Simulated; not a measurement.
# What PBE and CCSDT(Q) cost for AlPHCl

AlPHCl has 4 atoms, and is taken here with a charge of +1 and with spin multiplicity 4, which need not be its ground state. A run at the CCSDT(Q)/cc-pVDZ level (59 basis functions) finished in 6.5 s, on one NVIDIA H100 GPU and 2 threads of an AMD EPYC 7R13 (Zen 3). Every run below took under a minute.

Neighbour distances: Al–Cl 2.12 Å, Al–P 2.37 Å, P–H 1.43 Å. Single points, run with an electronic-structure code. Settings: cc-pVDZ (59 functions); unrestricted.

| Method | Energy (hartree) | Correlation energy (hartree) | Wall time | Hardware | Notes |
| --- | --- | --- | --- | --- | --- |
| PBE | −1043.74864 | – | 6.0 s | 1 thread, AMD EPYC 7R13 (Zen 3) |  |
| r²SCAN | −1044.15151 | – | 9.5 s | 1 thread, AMD EPYC 7R13 (Zen 3) |  |
| HF | −1042.46127 | – | 2.0 s | 1 thread, AMD EPYC 7R13 (Zen 3) |  |
| B3LYP | −1044.28092 | – | 7.5 s | 1 thread, AMD EPYC 7R13 (Zen 3) |  |
| PBE0 | −1043.83860 | – | 3.0 s | 1 thread, AMD EPYC 7R13 (Zen 3) |  |
| ωB97M-V | −1044.16641 | – | 12 s | 1 thread, AMD EPYC 7R13 (Zen 3) |  |
| B2PLYP | −1043.83561 | – | 3.8 s | 1 thread, AMD EPYC 7R13 (Zen 3) | 15 frozen orbitals |
| RPA@PBE | −1042.89197 | −0.47100 | 8.5 s | 1 thread, AMD EPYC 7R13 (Zen 3) | 15 frozen orbitals |
| CCSD(T) | −1042.75132 | −0.29004 | 14 s | 1 thread, AMD EPYC 7R13 (Zen 3) | 15 frozen orbitals |
| CCSDT(Q) | −1042.75334 | −0.29207 | 6.5 s | 1 × NVIDIA H100 + 2 threads, AMD EPYC 7R13 (Zen 3) | 15 frozen orbitals |

No ratio to PBE is drawn for the higher levels, because of different hardware or searches for a lower state. CCSDT(Q) lies 2.02 millihartree below CCSD(T).

The CCSDT(Q) run was launched with `dft run in.yaml --threads 2 --pin off --events-out ev --progress --plain --max-ram 16896MiB --backend cuda --devices 0, --max-vram 18GiB`.

Each time is the wall time of a single run on a host shared with other jobs, which makes it rough. Other jobs may have used the GPU too. The times of the program are those of a development build of December 2026. Unless noted, its times include a search for a lower state from other starts. Results belong to these settings; their convergence is not shown here.
